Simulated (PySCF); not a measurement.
# Timings for C6H9CeO6: revPBE, PBE0 and more

C6H9CeO6 has 22 atoms, and is taken here as neutral and with spin multiplicity 1. A run at the PBE0 level (246 basis functions) needed 37 s in PySCF, on 4 threads of an Arm Neoverse V2, building on an earlier run. Every run below took under a minute.

Neighbour distances include: Ce–O 2.45 to 2.46 Å, Ce–C 2.82 Å, C–O 1.28 to 1.29 Å, C–C 1.51 Å. Single points with forces, run with PySCF 2.14.0. Settings: Ce lcecp-1-SVP with ECP47, O def2-SVP, C def2-SVP, H def2-SVP (246 functions); density fitting; one f electron in the core, outside the multiplicity; started from an earlier run. Hardware for each run: 4 threads of an Arm Neoverse V2.

| Method | Energy (hartree) | HOMO–LUMO gap (eV) | Dipole (D) | Wall time |
| --- | --- | --- | --- | --- |
| revPBE | −717.30897 | 5.02 | 0.27 | 26 s |
| M06-L | −717.39287 | 5.68 | 0.29 | 53 s |
| r²SCAN | −717.12827 | 5.60 | 0.28 | 53 s |
| PBE0 | −716.71464 | 7.68 | 0.27 | 37 s |

No ratio to revPBE is drawn for M06-L, r²SCAN or PBE0, because of a start from an earlier run.

The PBE0 run was launched with `OMP_NUM_THREADS=4 python run.py`.

Each time is the wall time of a single run on a shared host, where other jobs can slow it. Results belong to these settings; their convergence is not shown here.
